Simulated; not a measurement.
# What PBE and HSE06 cost for LaGaO3

The system is a crystal of composition LaGaO3. A run at the HSE06 level (20 atoms, 4×2×4 k mesh) took 3.1 min, on one NVIDIA H100 GPU and 2 threads of an AMD EPYC 7R13 (Zen 3). Every run below took under five minutes.

Cell: 20 atoms, space group Pnma, edges of 5.501, 7.782 and 5.522 Å, angles of 90°, 11.82 Å³ per atom. Single points with forces, stress and bands on a path, run with an electronic-structure code. Settings: no spin polarisation. Each one ran with one NVIDIA H100 GPU and 2 threads of an AMD EPYC 7R13 (Zen 3).

| Method | Basis | k mesh | Gap (eV) | Pressure (GPa) | Largest force (eV/Å) | Wall time | Notes |
| --- | --- | --- | --- | --- | --- | --- | --- |
| PBE | PAW, 420 eV | 6×4×6 | 3.67 | 4.9 | 0.136 | 18 s |  |
| r²SCAN | PAW, 500 eV | 6×4×6 | 4.39 | 0.0 | 0.001 | 21 s |  |
| HSE06 | PAW, 420 eV | 4×2×4 | 5.42 | −1.1 | 0.099 | 3.1 min | also fields on a grid |
| PBE0 | PAW, 420 eV | 4×2×4 | 6.16 | −1.0 | 0.087 | 3.4 min |  |

No ratio to PBE is drawn for r²SCAN, HSE06 or PBE0, since the runs differ in settings.

Starting cell: 20 atoms, space group Pnma, edges of 5.589, 7.879 and 5.559 Å, angles of 90°, 12.24 Å³ per atom. Relaxations of cell and atoms, run with an electronic-structure code. Settings: a 4×4×4 k mesh; no spin polarisation.

| Method | Basis | Relaxed volume (Å³/atom) | Gap (eV) | Wall time | Hardware |
| --- | --- | --- | --- | --- | --- |
| PBE | PAW (an earlier set), 420 eV | 12.24 | 3.34 | 57 s | 8 threads, Arm Neoverse V1 |
| r²SCAN | PAW (an earlier set), 500 eV | 11.82 | 4.40 | 2.0 min | 8 threads, Arm Neoverse V2 |

No ratio is drawn from the two times, since the runs differ in hardware and settings.

The r²SCAN (relaxation) run was launched with `dft run input.yaml --threads 8 --pin off --max-ram 22528MiB --backend cpu --events-out ev --progress --plain --runs-dir out`.

Times are wall-clock times, each measured once on a shared host, where other jobs can slow it. Other jobs may have used the GPU too. The program was a development build of December 2026, and later builds may differ in speed. Gaps are read on the k mesh, which can miss the band edges. The results hold for the settings shown, and need not be converged.
